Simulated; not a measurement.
# What PBE and HSE06 cost for Al48N47

The system is a supercell of composition Al48N47 with a charge of +2 per cell. A run at the HSE06 level (95 atoms, 1×1×1 shifted k mesh) finished in 41 s, on one NVIDIA GB300 GPU and 8 threads of an Arm Neoverse V2. Every run below took under a minute.

Cell: 95 atoms, edges of 9.341, 10.787 and 9.967 Å, angles of 90°, 10.57 Å³ per atom. Single points with forces, populations and analysis of states, run with an electronic-structure code. Settings: a 1×1×1 shifted k mesh; spin-polarised; symmetry off.

| Method | Basis | Gap (eV) | Largest force (eV/Å) | Net moment (μB) | Wall time | Hardware |
| --- | --- | --- | --- | --- | --- | --- |
| LDA | PAW, 420 eV | 0.59 | 0.133 | 1.00 | 6.5 s | 1 × NVIDIA H100 + 4 threads, AMD EPYC 7R13 (Zen 3) |
| PBE | PAW, 420 eV | 1.02 | 0.055 | 1.00 | 6.5 s | 1 × NVIDIA H100 + 4 threads, AMD EPYC 7R13 (Zen 3) |
| r²SCAN | PAW, 500 eV | 1.48 | 0.161 | 1.00 | 11 s | 1 × NVIDIA H100 + 4 threads, AMD EPYC 7R13 (Zen 3) |
| HSE06 | PAW, 420 eV | 1.86 | 0.269 | 1.00 | 41 s | 1 × NVIDIA GB300 + 8 threads, Arm Neoverse V2 |
| PBE0 | PAW, 420 eV | 2.58 | 0.277 | 1.00 | 49 s | 1 × NVIDIA H100 + 4 threads, AMD EPYC 7R13 (Zen 3) |

No ratio to PBE is drawn for r²SCAN, HSE06 or PBE0, because of different hardware or settings or searches for a lower state. The gap is 0.84 eV wider with HSE06 than with PBE.

The HSE06 run was launched with `dft run in.yaml --threads 8 --pin off --max-ram 118750MiB --runs-dir r --events-out ev --progress --plain --backend cuda --devices 0,`.

Times are wall-clock times, each measured once on a host shared with other jobs, which makes it rough. Other jobs may have used the GPU too. The program was a development build of December 2026, and later builds may differ in speed. With spin, its times can include a search for a lower state. Gaps lie between the cell's highest filled and lowest empty level on the k mesh. The results hold for the settings shown, and need not be converged.
